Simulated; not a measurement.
# Timings for KNa2In3S3: PBE and r²SCAN

The system is a crystal of composition KNa2In3S3. A run at the r²SCAN level (9 atoms, 6×6×4 k mesh) needed 2.0 min, on 1 thread of an Arm Neoverse V1. Every run below took under five minutes.

Cell: 9 atoms, space group P4mm, edges of 5.485, 5.485 and 10.149 Å, angles of 90°, 33.92 Å³ per atom. Single points with forces and stress, computed with an electronic-structure code. Settings: no spin polarisation. Hardware for each run: 1 thread of an Arm Neoverse V1.

| Method | Basis | k mesh | Gap (eV) | Pressure (GPa) | Largest force (eV/Å) | Wall time |
| --- | --- | --- | --- | --- | --- | --- |
| PBE | PAW, 420 eV | 4×4×2 | none | 0.2 | 0.110 | 17 s |
| r²SCAN | PAW, 500 eV | 6×6×4 | none | −0.9 | 0.246 | 2.0 min |

No ratio is drawn from the two times, since the runs differ in settings.

The r²SCAN run was launched with `dft run input.yaml --threads 1 --pin off --max-ram 2560MiB --backend cpu --events-out ev --progress --plain --runs-dir out`.

Each time is the wall time of a single run on a host shared with other jobs, which makes it rough. The program was a development build of December 2026, and later builds may differ in speed. The results hold for the settings shown, and need not be converged.
